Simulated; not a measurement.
# How long does B3LYP take for C4H8Cl2?

C4H8Cl2 (SMILES ClCCCCCl) has 14 atoms, and is taken here as neutral and with spin multiplicity 3, which need not be its ground state. A run at the B3LYP/6-31G* level (114 basis functions) took 62 s, on 1 thread of an Arm Neoverse V2. Every run below took under five minutes.

Neighbour distances: C–Cl 1.79 Å, C–C 1.51 to 1.52 Å, C–H 1.09 to 1.10 Å. Single points, computed with an electronic-structure code. Settings: unrestricted. Hardware for each run: 1 thread of an Arm Neoverse V2.

| Method | Basis | Energy (hartree) | Wall time |
| --- | --- | --- | --- |
| HF | 3-21G (78 functions) | −1069.59913 | 12 s |
| B3LYP | 6-31G* (114 functions) | −1077.39089 | 62 s |

No ratio is drawn from the two times, since the runs differ in settings.

The B3LYP/6-31G* run was launched with `dft run run.yaml --threads 1 --pin off --max-ram 3480MiB --events-out events.jsonl --progress --plain --runs-dir runs`.

Each time is the wall time of a single run on a host shared with other jobs, which makes it rough. The program was a development build of December 2026, and later builds may differ in speed. Unless noted, its times include a search for a lower state from other starts. Results belong to these settings; their convergence is not shown here.
